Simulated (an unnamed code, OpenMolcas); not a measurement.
# What B3LYP cost for C8H16O2

C8H16O2 (SMILES CCCCC(=O)OC(C)C) has 26 atoms, and is taken here as neutral and with spin multiplicity 3, which need not be its ground state. A run at the B3LYP-D4/def2-TZVP level (406 basis functions) took 77 s in the unnamed code, on 4 threads of an Intel Xeon at 2.5 GHz (Skylake/Cascade Lake).

Neighbour distances: C–O 1.21 to 1.45 Å, C–C 1.51 to 1.53 Å, C–H 1.09 Å. Single point with forces, run with the unnamed code. Settings: def2-TZVP (406 functions); unrestricted. B3LYP-D4 took 77 s on 4 threads of an Intel Xeon at 2.5 GHz (Skylake/Cascade Lake). Result: energy −464.99280 hartree, dipole 1.07 D.

Another geometry was used too. Neighbour distances: C–O 1.20 to 1.44 Å, C–C 1.51 to 1.53 Å, C–H 1.09 to 1.10 Å. Single point, computed with OpenMolcas 26.06. Settings: ANO-L-VDZP (220 functions); unrestricted; RICD fitting; OLYP. Result: energy −464.70749 hartree, dipole 1.34 D.

The B3LYP-D4/def2-TZVP run was launched with `dft run input.yaml --threads 4 --pin off --max-ram 11264MiB --backend cpu --events-out ev --progress --plain --runs-dir out`.

Each time is the wall time of a single run on a host shared with other jobs, which makes it rough. The times of the unnamed code are those of a development build of December 2026. Unless noted, its times include a search for a lower state from other starts. The results hold for the settings shown, and need not be converged.
